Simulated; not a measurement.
# The cost of calculations on Rh5Cu

The system is a crystal of composition Rh5Cu. A run at the r²SCAN level (6 atoms, 12×12×4 k mesh) took 91 s, on 1 thread of an Intel Xeon at 2.5 GHz (Skylake/Cascade Lake). Every run below took under five minutes.

Cell: 6 atoms, space group P-3m1, edges of 2.701, 2.701 and 13.095 Å, angles of 90°, 90° and 120°, 13.79 Å³ per atom. Single points with forces and stress, run with an electronic-structure code. Settings: a 12×12×4 k mesh; no spin polarisation. Hardware for each run: 1 thread of an Intel Xeon at 2.5 GHz (Skylake/Cascade Lake).
- PBE (plane waves to 420 eV with PAW; also bands on a path, DOS, Bader charges, populations and fields on a grid): 3.4 min; no gap, pressure 0.0 GPa
- r²SCAN (plane waves to 500 eV with PAW): 91 s; no gap, pressure −6.2 GPa

No cost ratio is given, since the runs differ in settings.

The r²SCAN run was launched with `dft run input.yaml --threads 1 --pin off --max-ram 2560MiB --backend cpu --events-out ev --progress --plain --runs-dir out`.

Each time is the wall time of a single run on a host shared with other jobs, which makes it rough. The program was a development build of December 2026, and later builds may differ in speed. The results hold for the settings shown, and need not be converged.
